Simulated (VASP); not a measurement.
# How long does r²SCAN take for Sr2LaReO6?

The system is a crystal of composition Sr2LaReO6. A run at the r²SCAN level (10 atoms, 7×7×7 k mesh) needed 19 min in VASP, with 1 MPI rank on an Intel Xeon.

Starting cell: 10 atoms, space group Fm-3m, edges of 5.851 Å, angles of 60°, 14.16 Å³ per atom. Relaxation of cell and atoms, computed with VASP 6.6.1. Settings: plane waves to 600 eV with PAW (La, O, Re, Sr_sv); a 6×6×6 k mesh; no spin polarisation. PBE took 29 min with 1 MPI rank on an AMD EPYC (Zen 3). Result: relaxed volume 15.75 Å³/atom, no gap.

Another cell: 10 atoms, space group Fm-3m, edges of 5.977 Å, angles of 60°, 15.10 Å³ per atom. Single point, run with VASP 6.6.1. Settings: plane waves to 660 eV with PAW (La, O, Re, Sr_sv); a 7×7×7 k mesh; no spin polarisation. r²SCAN took 19 min with 1 MPI rank on an Intel Xeon. Result: no gap, pressure 3.8 GPa.

The time of r²SCAN includes a first step with PBE, which took 6.8 min.

Each step of the r²SCAN run was launched with `mpirun -np 1 vasp_std > vasp.out`.

Each time is the wall time of a single run on a host shared with other jobs, which makes it rough. Results belong to these settings; their convergence is not shown here.
